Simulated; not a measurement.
# CH2AlFSn: results and run times by method

CH2AlFSn (SMILES [F][AlH][CH]=[Sn]) has 6 atoms, and is taken here as neutral and with spin multiplicity 1. A run at the CCSD(T)/def2-TZVP level (161 basis functions) finished in 16 s, on 2 threads of an Intel Xeon 6975P-C (Granite Rapids).

Neighbour distances include: Sn–C 1.99 Å, Al–F 1.67 Å, Al–C 1.90 Å, Al–H 1.59 Å. Single points, run with an electronic-structure code. Settings: core potential. Each one ran with 2 threads of an Intel Xeon 6975P-C (Granite Rapids).

| Method | Basis | Energy (hartree) | Correlation energy (hartree) | HOMO–LUMO gap (eV) | Dipole (D) | Wall time | Notes |
| --- | --- | --- | --- | --- | --- | --- | --- |
| PBE0 | def2-TZVPD (194 functions) | −595.73189 | – | 3.57 | 4.18 | 3.3 s | also forces |
| CCSD(T) | def2-TZVP (161 functions) | −594.66925 | −0.82587 | – | – | 16 s | 11 frozen orbitals |

No cost ratio is given, since the runs differ in settings.

Another geometry was used too. Neighbour distances include: Sn–C 2.03 Å, Al–F 1.65 Å, Al–C 1.96 Å, Al–H 1.53 Å. Single point, run with an electronic-structure code. Settings: def2-SVP (82 functions); no search from other starts; core potential. r²SCAN-D4 took 0.66 s on 2 threads of an Intel Xeon 6975P-C (Granite Rapids). Result: energy −595.70391 hartree, HOMO–LUMO gap 2.12 eV.

The CCSD(T)/def2-TZVP run was launched with `dft run input.yaml --threads 2 --pin off --max-ram 4350MiB --events-out events.jsonl --progress --plain --runs-dir runs`.

Each time is the wall time of a single run on a host shared with other jobs, which makes it rough. The program was a development build of December 2026, and later builds may differ in speed. Unless noted, its times include a search for a lower state from other starts. The results hold for the settings shown, and need not be converged.
